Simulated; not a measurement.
Timings for LiPb2: PBE, r²SCAN and more

The system is a crystal of composition LiPb2. A run at the r²SCAN level (6 atoms, 8×8×8 k mesh) finished in 4.3 min, on 1 thread of an AMD EPYC 7R43 (Zen 3). Every run below took under five minutes.

Cell: 6 atoms, space group Fddd, edges of 7.539, 6.411 and 5.713 Å, angles of 76.7°, 55.8° and 47.5°, 27.24 Å³ per atom. Single points with forces, stress, bands on a path, DOS, Bader charges and populations, computed with an electronic-structure code. Settings: an 8×8×8 k mesh; no spin polarisation. Each run used 1 thread of an AMD EPYC 7R43 (Zen 3).

Method  Basis        Gap (eV)  Pressure (GPa)  Largest force (eV/Å)  Wall time  Notes
PBE     PAW, 420 eV  none      0.0             0.003                 2.5 min
PBEsol  PAW, 420 eV  none      −1.9            0.045                 2.5 min    also fields on a grid
r²SCAN  PAW, 500 eV  none      −0.9            0.066                 4.3 min    also fields on a grid

No ratio to PBE is drawn for r²SCAN, since the runs differ in settings.

The r²SCAN run was launched with:
    dft run input.yaml --threads 1 --pin off --max-ram 2560MiB --backend cpu --events-out ev --progress --plain --runs-dir out

Each time is the wall time of a single run on a host shared with other jobs, which makes it rough. The program was a development build of December 2026, and later builds may differ in speed. Results belong to these settings; their convergence is not shown here.
